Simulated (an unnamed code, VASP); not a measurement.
# The cost of calculations on Hg2SbP3

The system is a crystal of composition Hg2SbP3. A relaxation of cell and atoms at the r²SCAN+rVV10 level (6 atoms, 8×8×8 k mesh) needed 3.9 min in the unnamed code, on 2 threads of an Arm Neoverse V2.

Starting cell: 6 atoms, space group Imm2, edges of 7.116 Å, angles of 145.7°, 60.6° and 131.7°, 25.01 Å³ per atom. Relaxation of cell and atoms, computed with the unnamed code. Settings: plane waves to 500 eV with PAW; an 8×8×8 k mesh; no spin polarisation. r²SCAN+rVV10 took 3.9 min on 2 threads of an Arm Neoverse V2. Result: relaxed volume 25.17 Å³/atom, no gap.

The cell is the same as at the start above. Single point with forces and stress, computed with VASP 6.6.1. Settings: plane waves to 500 eV with PAW (Hg, P, Sb); a 6×6×6 k mesh; no spin polarisation; PBEsol. Result: no gap, pressure 0.3 GPa, largest force 0.009 eV/Å.

The r²SCAN+rVV10 run was launched with `dft run input.yaml --threads 2 --pin off --max-ram 2211MiB --backend cpu --events-out ev --progress --plain --runs-dir out`.

Times are wall-clock times, each measured once on a shared host, where other jobs can slow it. The times of the unnamed code are those of a development build of December 2026. Results belong to these settings; their convergence is not shown here.
